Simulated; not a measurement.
GaH at 11 levels of theory: results, times and hardware

GaH has 2 atoms, and is taken here with a charge of +1 and with spin multiplicity 2. A run at the full CI/cc-pVQZ level (98 basis functions) finished in 6.5 s, on 1 thread of an Arm Neoverse V2. Every run below took under a minute.

Neighbour distances: Ga–H 1.61 Å. Single points, run with an electronic-structure code. Settings: cc-pVQZ (98 functions). Each one ran with 1 thread of an Arm Neoverse V2.

Method   Energy (hartree)  Correlation energy (hartree)  Wall time  Notes
PBE      −1924.85236       –                             1.5 s      unrestricted
r²SCAN   −1925.13093       –                             3.7 s      unrestricted; also forces
HF       −1923.56913       –                             0.69 s     unrestricted
B3LYP    −1925.20066       –                             2.1 s      unrestricted
HSE06    −1924.89169       –                             2.0 s      unrestricted
ωB97X-V  −1924.96419       –                             4.5 s      unrestricted
B2PLYP   −1924.73612       –                             2.6 s      14 frozen orbitals; unrestricted
RPA@PBE  −1923.64994       −0.10473                      2.2 s      14 frozen orbitals; unrestricted
CCSD(T)  −1923.61574       −0.04658                      13 s       14 frozen orbitals; unrestricted; also forces
CCSDT    −1923.61594       −0.04678                      34 s       14 frozen orbitals; unrestricted
full CI  −1923.61543       –                             6.5 s      14 frozen orbitals; restricted open-shell

No ratio to PBE is drawn for the higher levels, because of different settings or searches for a lower state. CCSDT lies 0.20 millihartree below CCSD(T).

The full CI run was launched with:
    dft run in.yaml --threads 1 --pin off --events-out ev --progress --plain --max-ram 2393MiB

Each time is the wall time of a single run on a host shared with other jobs, which makes it rough. The program was a development build of December 2026, and later builds may differ in speed. Unless noted, its times include a search for a lower state from other starts. The results hold for the settings shown, and need not be converged.
